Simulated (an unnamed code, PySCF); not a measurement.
# The cost of calculations on C6H12

C6H12 (SMILES CC=C(C)CC) has 18 atoms, and is taken here as neutral and with spin multiplicity 1. A run at the CCSD(T)/def2-TZVPP level (354 basis functions) needed 11 s in the unnamed code, on one NVIDIA H100 GPU and 2 threads of an AMD EPYC 7R13 (Zen 3).

Neighbour distances: C–C 1.33 to 1.53 Å, C–H 1.09 to 1.10 Å. Single points, run with the unnamed code. Each one ran with one NVIDIA H100 GPU and 2 threads of an AMD EPYC 7R13 (Zen 3).

| Method | Basis | Energy (hartree) | Correlation energy (hartree) | HOMO–LUMO gap (eV) | Dipole (D) | Wall time | Notes |
| --- | --- | --- | --- | --- | --- | --- | --- |
| LDA | def2-TZVPP (354 functions) | −233.68757 | – | 5.24 | – | 2.7 s |  |
| revPBE-D4 | def2-TZVPP (354 functions) | −235.90530 | – | 5.31 | – | 2.8 s |  |
| B97M-V | def2-TZVPP (354 functions) | −235.94762 | – | 5.79 | – | 5.0 s |  |
| r²SCAN-D4 | def2-TZVPP (354 functions) | −235.78837 | – | 5.73 | 0.20 | 4.2 s | also forces |
| HSE06-D4 | def2-TZVPP (354 functions) | −235.63636 | – | 6.61 | – | 3.1 s |  |
| PBE0-D4 | def2-TZVPP (354 functions) | −235.65240 | – | 7.39 | – | 3.6 s |  |
| r²SCANh-D4 | def2-TZVPP (354 functions) | −235.78096 | – | 6.51 | – | 3.1 s |  |
| PBE-QIDH | def2-TZVPP (354 functions) | −235.60964 | – | – | – | 5.5 s | 6 frozen orbitals |
| MP2 | def2-QZVPP (702 functions) | −235.37750 | −1.09904 | – | – | 5.5 s | 6 frozen orbitals |
| RPA@PBE | def2-TZVPP (354 functions) | −235.95346 | −1.74148 | – | – | 5.5 s | 6 frozen orbitals |
| CCSD(T) | def2-TZVPP (354 functions) | −235.41044 | −1.14293 | – | – | 11 s | 6 frozen orbitals |

No ratio to LDA/def2-TZVPP is drawn for the higher levels, because of different settings or a GPU on a shared host. A busy host probably lengthened several of these runs.

Another geometry was used too. Neighbour distances: C–C 1.33 to 1.53 Å, C–H 1.08 to 1.09 Å. Single points, computed with PySCF 2.14.0. Settings: 6-31G* (108 functions). Each one ran with 1 thread of an Intel Xeon at 2.7 GHz.

| Method | Energy (hartree) | Correlation energy (hartree) | HOMO–LUMO gap (eV) | Dipole (D) | Notes |
| --- | --- | --- | --- | --- | --- |
| PBE | −235.49605 | – | 5.32 | 0.26 |  |
| r²SCAN | −235.68039 | – | 5.72 | 0.26 |  |
| PBE0 | −235.54772 | – | 7.49 | 0.24 |  |
| B2PLYP | −235.52939 | – | – | – | 6 frozen orbitals |
| CCSD(T) | −235.04861 | −0.87319 | – | – | 6 frozen orbitals |

The CCSD(T)/def2-TZVPP run was launched with `dft run in.yaml --threads 2 --pin off --events-out ev --progress --plain --max-ram 22528MiB --backend cuda --devices 0, --max-vram 18GiB`.

Times are wall-clock times, each measured once on a host shared with other jobs, which makes it rough. Other jobs may have used the GPU too. The unnamed code was a development build of December 2026, and later builds may differ in speed. Unless noted, its times include a search for a lower state from other starts. Results belong to these settings; their convergence is not shown here.
